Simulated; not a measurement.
How long does PBE0 take for C24H8CoN16?

C24H8CoN16 has 49 atoms, and is taken here with a charge of −1 and with spin multiplicity 1. A run at the PBE0-D4/def2-TZVP level (1333 basis functions) needed 15 s, on one NVIDIA H100 GPU and 4 threads of an AMD EPYC 7R13 (Zen 3). Every run below took under a minute.

Neighbour distances: Co–N 1.93 Å, C–N 1.32 to 1.39 Å, C–C 1.41 to 1.46 Å, C–H 1.10 Å. Single points, computed with an electronic-structure code. Settings: def2-TZVP (1333 functions); no search from other starts; density fitting. Each run used one NVIDIA H100 GPU and 4 threads of an AMD EPYC 7R13 (Zen 3).

Method     Energy (hartree)  HOMO–LUMO gap (eV)  Wall time  Notes
PBE-D4     −3176.91628       0.99                9.5 s      started from an earlier run
r²SCAN-D4  −3178.16032       1.16                8.5 s      started from an earlier run
PBE0-D4    −3176.84047       2.71                15 s

No ratio to PBE-D4 is drawn for r²SCAN-D4 or PBE0-D4, because of different settings or a start from an earlier run.

The PBE0-D4 run was launched with:
    dft run in.yaml --threads 4 --pin off --events-out ev --progress --plain --max-ram 46080MiB --backend cuda --devices 0, --max-vram 37GiB

Times are wall-clock times, each measured once on a shared host, where other jobs can slow it. Other jobs may have used the GPU too. The program was a development build of December 2026, and later builds may differ in speed. Results belong to these settings; their convergence is not shown here.
